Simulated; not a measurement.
# The cost of calculations on BHBr2

BHBr2 has 4 atoms, and is taken here with a charge of +1 and with spin multiplicity 2. A run at the CCSD(T)/def2-TZVPP level (141 basis functions) took 97 s, on 4 threads of an Arm Neoverse V1.

Neighbour distances: B–Br 1.89 Å, B–H 1.19 Å. Single points, computed with an electronic-structure code. Settings: unrestricted. Each one ran with 4 threads of an Arm Neoverse V1.

| Method | Basis | Energy (hartree) | Correlation energy (hartree) | Wall time | Notes |
| --- | --- | --- | --- | --- | --- |
| PBE-D4 | def2-TZVPP (141 functions) | −5172.63253 | – | 7.0 s |  |
| r²SCAN-D4 | def2-TZVPP (141 functions) | −5173.39158 | – | 13 s |  |
| B3LYP-D4 | def2-TZVPP (141 functions) | −5173.50150 | – | 12 s |  |
| PBE0-D4 | def2-TZVPP (141 functions) | −5172.80500 | – | 6.5 s |  |
| ωB97M-V | def2-TZVPP (141 functions) | −5173.12478 | – | 45 s |  |
| B2PLYP | def2-TZVPP (141 functions) | −5172.63953 | – | 22 s | 19 frozen orbitals |
| MP2 | def2-QZVPP (265 functions) | −5171.14698 | −1.25151 | 47 s | 19 frozen orbitals |
| CCSD(T) | def2-TZVPP (141 functions) | −5170.45729 | −0.66182 | 97 s | 19 frozen orbitals |

No ratio to PBE-D4/def2-TZVPP is drawn for the higher levels, because of different settings or searches for a lower state.

The CCSD(T)/def2-TZVPP run was launched with `dft run in.yaml --threads 4 --pin off --events-out ev --progress --plain --max-ram 10444MiB`.

Times are wall-clock times, each measured once on a shared host, where other jobs can slow it. The program was a development build of December 2026, and later builds may differ in speed. Unless noted, its times include a search for a lower state from other starts. The results hold for the settings shown, and need not be converged.
